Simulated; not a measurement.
# Y2IrPd at 2 levels of theory: results, times and hardware

The system is a crystal of composition Y2IrPd. A relaxation of cell and atoms at the r²SCAN level (4 atoms, 12×12×12 k mesh) finished in 83 s, on 1 thread of an Arm Neoverse V2.

Starting cell: 4 atoms, space group Fm-3m, edges of 4.882 Å, angles of 60°, 20.57 Å³ per atom. Relaxations of cell and atoms, computed with an electronic-structure code. Settings: a 12×12×12 k mesh; no spin polarisation. Each one ran with 1 thread of an Arm Neoverse V2.
- PBE (plane waves to 420 eV with PAW): 52 s; relaxed volume 20.86 Å³/atom, no gap
- r²SCAN (plane waves to 500 eV with PAW): 83 s; relaxed volume 20.54 Å³/atom, no gap

No cost ratio is given, since the runs differ in settings.

The r²SCAN run was launched with `dft run input.yaml --threads 1 --pin off --max-ram 2560MiB --backend cpu --events-out ev --progress --plain --runs-dir out`.

Times are wall-clock times, each measured once on a host shared with other jobs, which makes it rough. The times of the program are those of a development build of December 2026. The results hold for the settings shown, and need not be converged.
